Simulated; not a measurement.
# Timings for C2H10GeSi: HF and r²SCAN

C2H10GeSi (SMILES [CH3][GeH2][CH2][SiH3]) has 14 atoms, and is taken here as neutral and with spin multiplicity 1. A run at the r²SCAN-D4/def2-SVP level (128 basis functions) finished in 6.6 s, on 2 threads of an AMD EPYC (Zen 3).

Neighbour distances include: Ge–C 1.97 Å, Si–C 1.90 Å, Ge–H 1.51 Å, Si–H 1.46 to 1.47 Å. Single points, computed with an electronic-structure code. Each one ran with 2 threads of an AMD EPYC (Zen 3).
- r²SCAN-D4 (def2-SVP, 128 functions; no search from other starts): 6.6 s; energy −2448.22489 hartree
- HF (STO-3G, 47 functions): 1.6 s; energy −2418.04064 hartree

No cost ratio is given, since the runs differ in settings.

The r²SCAN-D4/def2-SVP run was launched with `dft run input.yaml --threads 2 --pin off --max-ram 4350MiB --events-out events.jsonl --progress --plain --runs-dir runs`.

Each time is the wall time of a single run on a host shared with other jobs, which makes it rough. The times of the program are those of a development build of December 2026. Unless noted, its times include a search for a lower state from other starts. The results hold for the settings shown, and need not be converged.
